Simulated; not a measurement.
# SiNH2: results and run times by method

SiNH2 has 4 atoms, and is taken here as neutral and with spin multiplicity 4, which need not be its ground state. A run at the CCSD(T)/def2-QZVPP level (187 basis functions) took 18 s, on 4 threads of an Arm Neoverse V2. Every run below took under a minute.

Neighbour distances: Si–N 1.73 Å, N–H 1.00 Å. Single points, run with an electronic-structure code.

| Method | Basis | Energy (hartree) | Correlation energy (hartree) | Wall time | Hardware | Notes |
| --- | --- | --- | --- | --- | --- | --- |
| LDA | cc-pVDZ (42 functions) | −343.64040 | – | 0.72 s | 1 thread, Arm Neoverse V2 | unrestricted |
| PBE | cc-pVDZ (42 functions) | −345.05606 | – | 1.7 s | 1 thread, Arm Neoverse V2 | unrestricted |
| r²SCAN | cc-pVDZ (42 functions) | −345.22385 | – | 3.5 s | 1 thread, Arm Neoverse V2 | unrestricted |
| HF | cc-pVDZ (42 functions) | −344.42603 | – | 0.74 s | 1 thread, Arm Neoverse V2 | unrestricted |
| B3LYP | cc-pVDZ (42 functions) | −345.28537 | – | 1.1 s | 1 thread, Arm Neoverse V2 | unrestricted |
| PBE0 | cc-pVDZ (42 functions) | −345.09036 | – | 1.1 s | 1 thread, Arm Neoverse V2 | unrestricted |
| ωB97M-V | cc-pVDZ (42 functions) | −345.21734 | – | 4.4 s | 1 thread, Arm Neoverse V2 | unrestricted |
| B2PLYP | cc-pVDZ (42 functions) | −345.08764 | – | 1.9 s | 1 thread, Arm Neoverse V2 | 6 frozen orbitals; unrestricted |
| MP2 | cc-pVDZ (42 functions) | −344.64639 | −0.22036 | 0.30 s | 1 thread, Arm Neoverse V2 | no frozen orbitals; unrestricted |
| RPA@PBE | cc-pVDZ (42 functions) | −344.77501 | −0.36810 | 3.0 s | 1 thread, Arm Neoverse V2 | 6 frozen orbitals; unrestricted |
| MRCISD+Q(7,6) | STO-3G (16 functions) | −340.37918 | – | 1.1 s | 1 thread, Arm Neoverse V2 | frozen core; restricted open-shell |
| CCSD(T) | cc-pVDZ (42 functions) | −344.66327 | −0.23724 | 1.3 s | 1 thread, Arm Neoverse V2 | 6 frozen orbitals; unrestricted |
| CCSD(T) | def2-TZVPP (101 functions) | −344.75727 | −0.29397 | 16 s | 1 × NVIDIA H100 + 2 threads, AMD EPYC 7R13 (Zen 3) | 6 frozen orbitals; unrestricted |
| CCSD(T) | def2-QZVPP (187 functions) | −344.78774 | −0.31246 | 18 s | 4 threads, Arm Neoverse V2 | 6 frozen orbitals; unrestricted |
| CCSDT | cc-pVDZ (42 functions) | −344.66385 | −0.23782 | 7.0 s | 1 thread, Arm Neoverse V2 | 6 frozen orbitals; unrestricted |
| CCSDT(Q) | cc-pVDZ (42 functions) | −344.66440 | −0.23837 | 13 s | 1 thread, Arm Neoverse V2 | 6 frozen orbitals; unrestricted |

No ratio to PBE/cc-pVDZ is drawn for the higher levels, because of different hardware or settings or searches for a lower state. CCSDT(Q)/cc-pVDZ lies 1.13 millihartree below CCSD(T)/cc-pVDZ.

The CCSD(T)/def2-QZVPP run was launched with `dft run in.yaml --threads 4 --pin off --events-out ev --progress --plain --max-ram 9574MiB`.

Each time is the wall time of a single run on a shared host, where other jobs can slow it. Other jobs may have used the GPU too. The program was a development build of December 2026, and later builds may differ in speed. Unless noted, its times include a search for a lower state from other starts. The results hold for the settings shown, and need not be converged.
